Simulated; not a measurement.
# What r²SCAN and CAM-B3LYP cost for C2H4GaN

C2H4GaN has 8 atoms, and is taken here with a charge of +1 and with spin multiplicity 2. A run at the CAM-B3LYP/def2-SVPD level (130 basis functions) took 18 s, on 2 threads of an AMD EPYC 9R14 (Zen 4). Every run below took under a minute.

Neighbour distances include: Ga–C 2.04 Å, C–N 1.36 Å, C–C 1.35 Å, N–H 1.00 to 1.01 Å. Single points, run with an electronic-structure code. Each run used 2 threads of an AMD EPYC 9R14 (Zen 4).

| Method | Basis | Energy (hartree) | Wall time | Notes |
| --- | --- | --- | --- | --- |
| r²SCAN+rVV10 | ANO-RCC-VTZP (189 functions) | −2076.86510 | 45 s | unrestricted |
| CAM-B3LYP | def2-SVPD (130 functions) | −2057.59759 | 18 s | restricted open-shell; also forces |

No ratio is drawn from the two times, since the runs differ in settings.

The CAM-B3LYP/def2-SVPD run was launched with `dft run in.yaml --threads 2 --pin off --events-out ev --progress --plain --max-ram 4352MiB`.

Times are wall-clock times, each measured once on a shared host, where other jobs can slow it. The program was a development build of December 2026, and later builds may differ in speed. Unless noted, its times include a search for a lower state from other starts. Results belong to these settings; their convergence is not shown here.
